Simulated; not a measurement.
# Ge3Si4: results and run times by method

Ge3Si4 has 7 atoms, and is taken here as neutral and with spin multiplicity 3, which need not be its ground state. A run at the PBE0-D4/def2-TZVP level (292 basis functions) finished in 77 s, on 4 threads of an Arm Neoverse V2.

Neighbour distances: Ge–Si 2.43 to 2.75 Å, Si–Si 2.52 to 2.56 Å. Single points, run with an electronic-structure code. Settings: def2-TZVP (292 functions); unrestricted; no search from other starts. Hardware for each run: 4 threads of an Arm Neoverse V2.

| Method | Energy (hartree) | Wall time | Notes |
| --- | --- | --- | --- |
| PBE-D4 | −7387.55061 | 36 s | started from an earlier run |
| r²SCAN-D4 | −7388.90129 | 1.7 min | started from an earlier run |
| PBE0-D4 | −7387.77901 | 77 s |  |

No ratio to PBE-D4 is drawn for r²SCAN-D4 or PBE0-D4, because of different settings or a start from an earlier run.

The PBE0-D4 run was launched with `dft run in.yaml --threads 4 --pin off --events-out ev --progress --plain --max-ram 4787MiB`.

Each time is the wall time of a single run on a shared host, where other jobs can slow it. The program was a development build of December 2026, and later builds may differ in speed. The results hold for the settings shown, and need not be converged.
